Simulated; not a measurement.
# C4Ca: results and run times by method

C4Ca has 5 atoms, and is taken here as neutral and with spin multiplicity 3, which need not be its ground state. A run at the PBE0-D4/def2-TZVP level (160 basis functions) took 7.0 s, on 4 threads of an Arm Neoverse V2. Every run below took under a minute.

Neighbour distances: Ca–C 2.41 to 2.58 Å, C–C 1.28 to 1.35 Å. Single points, run with an electronic-structure code. Settings: def2-TZVP (160 functions); unrestricted; no search from other starts. Each run used 4 threads of an Arm Neoverse V2.

| Method | Energy (hartree) | Wall time | Notes |
| --- | --- | --- | --- |
| PBE-D4 | −829.40889 | 2.5 s | started from an earlier run |
| r²SCAN-D4 | −829.69387 | 12 s | started from an earlier run |
| PBE0-D4 | −829.44494 | 7.0 s |  |

No ratio to PBE-D4 is drawn for r²SCAN-D4 or PBE0-D4, because of different settings or a start from an earlier run.

The PBE0-D4 run was launched with `dft run in.yaml --threads 4 --pin off --events-out ev --progress --plain --max-ram 3916MiB`.

Each time is the wall time of a single run on a host shared with other jobs, which makes it rough. The times of the program are those of a development build of December 2026. The results hold for the settings shown, and need not be converged.
